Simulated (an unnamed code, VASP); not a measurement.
# How long does B3LYP take for BiS?

The system is a periodic cell of composition BiS. A relaxation of cell and atoms at the B3LYP level (2 atoms, 4×4×4 k mesh) took 60 min in VASP, with 1 MPI rank on an AMD EPYC (Zen 5).

Starting cell: 2 atoms, edges of 4.264 Å, angles of 59.3°, 26.97 Å³ per atom. Relaxations of cell and atoms, run with VASP 6.6.1. Settings: plane waves to 600 eV with PAW (Bi_d, S); no spin polarisation.

| Method | k mesh | Relaxed volume (Å³/atom) | Gap (eV) | Wall time | Hardware |
| --- | --- | --- | --- | --- | --- |
| PBE | 8×8×8 | 25.24 | none | 3.4 min | 1 MPI rank, Intel Xeon 6975P-C (Granite Rapids) |
| SCAN | 8×8×8 | 24.76 | none | 40 min | 1 MPI rank, Intel Xeon Platinum 8259CL (Cascade Lake) |
| HF | 4×4×4 | 27.17 | none | 65 min | 1 MPI rank, Intel Xeon |
| B3LYP | 4×4×4 | 27.17 | none | 60 min | 1 MPI rank, AMD EPYC (Zen 5) |
| HSE06 | 4×4×4 | 25.57 | none | 95 min | 1 MPI rank, AMD EPYC 9R45 (Zen 5) |

No ratio to PBE is drawn for SCAN, B3LYP or HSE06, since the runs differ in hardware and settings. The cell relaxes to 24.76 Å³ per atom with SCAN, against 25.24 with PBE. The times of HF, B3LYP and HSE06 include a first step with PBE, which took 9.0 s, 9.7 s and 8.0 s.

The cell is the same as at the start above. Single points with forces and stress, computed with the unnamed code. Settings: plane waves to 420 eV with PAW; no spin polarisation.

| Method | k mesh | Gap (eV) | Pressure (GPa) |
| --- | --- | --- | --- |
| PBE | 6×6×6 | none | −1.1 |
| HF | 4×4×4 | none | 1.2 |
| PBE0 | 4×4×4 | none | −3.4 |

No ratio to PBE is drawn for PBE0, since the runs differ in hardware and settings.

Each step of the B3LYP run was launched with `mpirun -np 1 vasp_std > vasp.out`.

Times are wall-clock times, each measured once on a shared host, where other jobs can slow it. The unnamed code was a development build of December 2026. The 4×4×4 mesh is coarse, and a denser one would cost more. The results hold for the settings shown, and need not be converged.
